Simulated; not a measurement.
# GeH4Cl at 6 levels of theory: results, times and hardware

GeH4Cl has 6 atoms, and is taken here with a charge of −1 and with spin multiplicity 1. A run at the CCSD(T)/def2-TZVPPD level (173 basis functions) took 32 s, on 2 threads of an Arm Neoverse V2. Every run below took under a minute.

Neighbour distances: Ge–Cl 2.76 Å, Ge–H 1.53 to 1.59 Å. Single points, run with an electronic-structure code. Settings: def2-TZVPPD (173 functions). Each run used 2 threads of an Arm Neoverse V2.

| Method | Energy (hartree) | Correlation energy (hartree) | HOMO–LUMO gap (eV) | Wall time | Notes |
| --- | --- | --- | --- | --- | --- |
| PBE-D4 | −2539.16421 | – | – | 1.4 s |  |
| r²SCAN-D4 | −2539.63471 | – | – | 3.1 s |  |
| B3LYP-D4 | −2539.75581 | – | – | 2.2 s |  |
| PBE0-D4 | −2539.26020 | – | 5.58 | 1.9 s |  |
| ωB97M-V | −2539.51992 | – | – | 7.0 s |  |
| CCSD(T) | −2537.78965 | −0.54716 | – | 32 s | 14 frozen orbitals |

At the same numerical settings on the same kind of machine, r²SCAN-D4 took about 2.2 times as long as PBE-D4, ωB97M-V about 5.0 times and CCSD(T) about 23 times.

The CCSD(T) run was launched with `dft run in.yaml --threads 2 --pin off --events-out ev --progress --plain --max-ram 5222MiB`.

Times are wall-clock times, each measured once on a shared host, where other jobs can slow it. The times of the program are those of a development build of December 2026. Unless noted, its times include a search for a lower state from other starts. The results hold for the settings shown, and need not be converged.
